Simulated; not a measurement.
PtICl: results and run times by method

The system is a crystal of composition PtICl. A run at the r²SCAN level (6 atoms, 8×4×4 k mesh) finished in 60 s, on 1 thread of an Intel Xeon at 2.7 GHz. Every run below took under five minutes.

Cell: 6 atoms, space group Pmmn, edges of 3.675, 9.276 and 7.599 Å, angles of 90°, 43.18 Å³ per atom. Single points, run with an electronic-structure code. Settings: an 8×4×4 k mesh; no spin polarisation. Each run used 1 thread of an Intel Xeon at 2.7 GHz.

Method  Basis        Gap (eV)  Pressure (GPa)  Largest force (eV/Å)  Wall time  Notes
PBE     PAW, 420 eV  0.83      –               –                     2.3 min    started from an earlier run; also bands on a path
r²SCAN  PAW, 500 eV  1.12      −0.8            0.189                 60 s       also forces and stress

No ratio is drawn from the two times, since the runs differ in settings.

The r²SCAN run was launched with:
    dft run input.yaml --threads 1 --pin off --max-ram 2560MiB --backend cpu --events-out ev --progress --plain --runs-dir out

Times are wall-clock times, each measured once on a host shared with other jobs, which makes it rough. The program was a development build of December 2026, and later builds may differ in speed. Gaps are read on the k mesh, which can miss the band edges. The results hold for the settings shown, and need not be converged.
